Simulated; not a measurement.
# The cost of calculations on Ge2Te

Ge2Te has 3 atoms, and is taken here as neutral and with spin multiplicity 5, which need not be its ground state. A run at the RPA@PBE/def2-TZVP level (146 basis functions) finished in 2.9 s, on 4 threads of an Intel Xeon Platinum 8488C (Sapphire Rapids), building on an earlier run. Every run below took under a minute.

Neighbour distances: Ge–Te 2.79 Å, Ge–Ge 2.76 Å. Single points, computed with an electronic-structure code. Settings: def2-TZVP (146 functions); unrestricted; no search from other starts; core potential; started from an earlier run. Each run used 4 threads of an Intel Xeon Platinum 8488C (Sapphire Rapids).

| Method | Energy (hartree) | Correlation energy (hartree) | Wall time | Notes |
| --- | --- | --- | --- | --- |
| LDA | −4415.26364 | – | 1.5 s |  |
| PBE-D4 | −4421.34553 | – | 2.6 s |  |
| B97M-V | −4421.16347 | – | 12 s |  |
| r²SCAN-D4 | −4422.05635 | – | 6.5 s |  |
| B3LYP-D4 | −4422.15448 | – | 3.3 s |  |
| HSE06-D4 | −4421.46445 | – | 3.7 s |  |
| PBE0-D4 | −4421.46374 | – | 3.5 s |  |
| MP2 | −4418.56273 | −0.84342 | 2.5 s | 22 frozen orbitals |
| RPA@PBE | −4418.85082 | −1.18914 | 2.9 s | 22 frozen orbitals |

No ratio to PBE-D4 is drawn for the higher levels, because of a start from an earlier run.

The RPA@PBE run was launched with `dft run in.yaml --threads 4 --pin off --events-out ev --progress --plain --max-ram 3916MiB`.

Each time is the wall time of a single run on a host shared with other jobs, which makes it rough. The times of the program are those of a development build of December 2026. Results belong to these settings; their convergence is not shown here.
